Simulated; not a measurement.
# How long does HSE06 take for Ga16SiN15?

The system is a supercell of composition Ga16SiN15. A run at the HSE06 level (32 atoms, 1×1×1 shifted k mesh) needed 86 s, on 8 threads of an Intel Xeon Platinum 8259CL (Cascade Lake), building on an earlier run. Every run below took under five minutes.

Cell: 32 atoms, edges of 6.437, 6.437 and 10.487 Å, angles of 90°, 90° and 120°, 11.76 Å³ per atom. Single points with forces, run with an electronic-structure code. Settings: a 1×1×1 shifted k mesh; spin-polarised; total moment held. Each one ran with 8 threads of an Intel Xeon Platinum 8259CL (Cascade Lake).

| Method | Basis | Gap (eV) | Largest force (eV/Å) | Net moment (μB) | Wall time | Notes |
| --- | --- | --- | --- | --- | --- | --- |
| LDA | PAW (an earlier set), 420 eV | 0.36 | 0.112 | 1.00 | 4.7 s |  |
| PBE | PAW (an earlier set), 550 eV | 0.46 | 0.010 | 1.00 | 8.0 s |  |
| r²SCAN | PAW (an earlier set), 500 eV | 0.73 | 0.108 | 1.00 | 10 s |  |
| HSE06 | PAW (an earlier set), 420 eV | 1.40 | 0.243 | 1.00 | 86 s | started from an earlier run; also populations, field gradients and analysis of states |

No ratio to PBE is drawn for r²SCAN or HSE06, since the runs differ in settings. The gap is 1.04 eV wider with HSE06 than with LDA. At one k point in this cell, the results of HSE06 may be off.

The HSE06 run was launched with `dft run input.yaml --threads 8 --pin off --max-ram 18841MiB --backend cpu --events-out ev --progress --plain --runs-dir out`.

Times are wall-clock times, each measured once on a host shared with other jobs, which makes it rough. The program was a development build of December 2026, and later builds may differ in speed. With spin, its times can include a search for a lower state. Gaps lie between the cell's highest filled and lowest empty level on the k mesh. The 1×1×1 mesh is coarse, and a denser one would cost more. Results belong to these settings; their convergence is not shown here.
